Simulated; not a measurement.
# CH3ClIIn at 11 levels of theory: results, times and hardware

CH3ClIIn (SMILES [CH3][In]([Cl])[I]) has 7 atoms, and is taken here as neutral and with spin multiplicity 1. A run at the CCSD(T)/def2-TZVPP level (215 basis functions) finished in 3.2 min, on 4 threads of an Arm Neoverse V1. Every run below took under five minutes.

Neighbour distances: In–I 2.65 Å, In–Cl 2.33 Å, In–C 2.13 Å, C–H 1.09 Å. Single points, run with an electronic-structure code. Settings: core potential. Hardware for each run: 4 threads of an Arm Neoverse V1.

| Method | Basis | Energy (hartree) | Correlation energy (hartree) | HOMO–LUMO gap (eV) | Dipole (D) | Wall time | Notes |
| --- | --- | --- | --- | --- | --- | --- | --- |
| LDA | def2-TZVPP (215 functions) | −985.49390 | – | 3.78 | – | 1.2 s |  |
| BLYP-D4 | def2-TZVPP (215 functions) | −987.98200 | – | 3.76 | – | 1.9 s |  |
| B97M-V | def2-TZVPP (215 functions) | −987.96609 | – | 4.40 | – | 10 s |  |
| r²SCAN-D4 | def2-TZVPP (215 functions) | −988.23346 | – | 4.41 | 3.27 | 5.0 s | also forces |
| HSE06-D4 | def2-TZVPP (215 functions) | −987.90422 | – | 5.10 | – | 3.7 s |  |
| PBE0-D4 | def2-TZVPP (215 functions) | −987.91738 | – | 5.86 | – | 3.0 s |  |
| r²SCANh-D4 | def2-TZVPP (215 functions) | −988.20732 | – | 5.12 | – | 6.0 s |  |
| PBE-QIDH | def2-TZVPP (215 functions) | −987.46831 | – | – | – | 6.0 s | 14 frozen orbitals |
| MP2 | def2-QZVPP (381 functions) | −986.68597 | −1.53203 | – | – | 15 s | 14 frozen orbitals |
| RPA@PBE | def2-TZVPP (215 functions) | −986.69344 | −1.61068 | – | – | 5.5 s | 14 frozen orbitals |
| CCSD(T) | def2-TZVPP (215 functions) | −986.30442 | −1.16755 | – | – | 3.2 min | 14 frozen orbitals |

On like hardware and at like settings, PBE-QIDH/def2-TZVPP took about 5.0 times as long as LDA/def2-TZVPP, RPA@PBE/def2-TZVPP about 4.6 times and CCSD(T)/def2-TZVPP about 160 times. No ratio to LDA/def2-TZVPP is drawn for r²SCAN-D4/def2-TZVPP or MP2/def2-QZVPP, since the runs differ in settings.

The CCSD(T)/def2-TZVPP run was launched with `dft run in.yaml --threads 4 --pin off --events-out ev --progress --plain --max-ram 10444MiB`.

Times are wall-clock times, each measured once on a host shared with other jobs, which makes it rough. The times of the program are those of a development build of December 2026. Unless noted, its times include a search for a lower state from other starts. Results belong to these settings; their convergence is not shown here.
